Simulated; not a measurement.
# Timings for CH8BNO2: PBE, CCSD(T) and more

CH8BNO2 has 13 atoms, and is taken here as neutral and with spin multiplicity 1. A run at the CCSD(T)/def2-TZVPP level (267 basis functions) took 69 s, on 8 threads of a virtual AMD Turin. Every run below took under five minutes.

Neighbour distances include: B–O 1.39 Å, C–N 1.45 Å, B–N 1.57 Å, O–H 0.96 Å. No bond of normal length joins CH6BNO2, H and H, which come within 1.05 Å. The geometry comes from a search for a transition state. Single points, run with an electronic-structure code. Hardware for each run: 8 threads of a virtual AMD Turin.

| Method | Basis | Energy (hartree) | Correlation energy (hartree) | HOMO–LUMO gap (eV) | Wall time | Notes |
| --- | --- | --- | --- | --- | --- | --- |
| BLYP-D4 | def2-TZVPP (267 functions) | −273.05770 | – | – | 1.6 s |  |
| PBE-D4 | def2-TZVPP (267 functions) | −272.80956 | – | – | 1.5 s |  |
| B97M-V | def2-TZVPP (267 functions) | −273.08219 | – | – | 3.7 s |  |
| r²SCAN-D4 | def2-TZVPP (267 functions) | −272.98420 | – | – | 2.2 s |  |
| HF | STO-3G (33 functions) | −267.81137 | – | – | 0.25 s |  |
| B3LYP-D4 | def2-TZVPP (267 functions) | −273.15185 | – | – | 1.7 s |  |
| PBE0-D4 | def2-TZVPP (267 functions) | −272.82396 | – | 7.77 | 1.8 s |  |
| ωB97M-V | def2-TZVPP (267 functions) | −273.01473 | – | – | 3.7 s |  |
| PBE-QIDH | def2-TZVPP (267 functions) | −272.78127 | – | – | 3.5 s | 5 frozen orbitals |
| MP2 | def2-QZVPP (525 functions) | −272.62496 | −1.09170 | – | 11 s | 5 frozen orbitals |
| RPA@PBE | def2-TZVPP (267 functions) | −273.08205 | −1.61823 | – | 3.3 s | 5 frozen orbitals |
| CCSD(T) | def2-TZVPP (267 functions) | −272.60770 | −1.08772 | – | 69 s | 5 frozen orbitals |

With matching settings and hardware, PBE-QIDH/def2-TZVPP took about 2.3 times as long as PBE-D4/def2-TZVPP, RPA@PBE/def2-TZVPP about 2.2 times and CCSD(T)/def2-TZVPP about 46 times. No ratio to PBE-D4/def2-TZVPP is drawn for MP2/def2-QZVPP, since the runs differ in settings.

The CCSD(T)/def2-TZVPP run was launched with `dft run in.yaml --threads 8 --pin off --events-out ev --progress --plain --max-ram 19148MiB`.

Times are wall-clock times, each measured once on a shared host, where other jobs can slow it. The program was a development build of December 2026, and later builds may differ in speed. Unless noted, its times include a search for a lower state from other starts. Results belong to these settings; their convergence is not shown here.
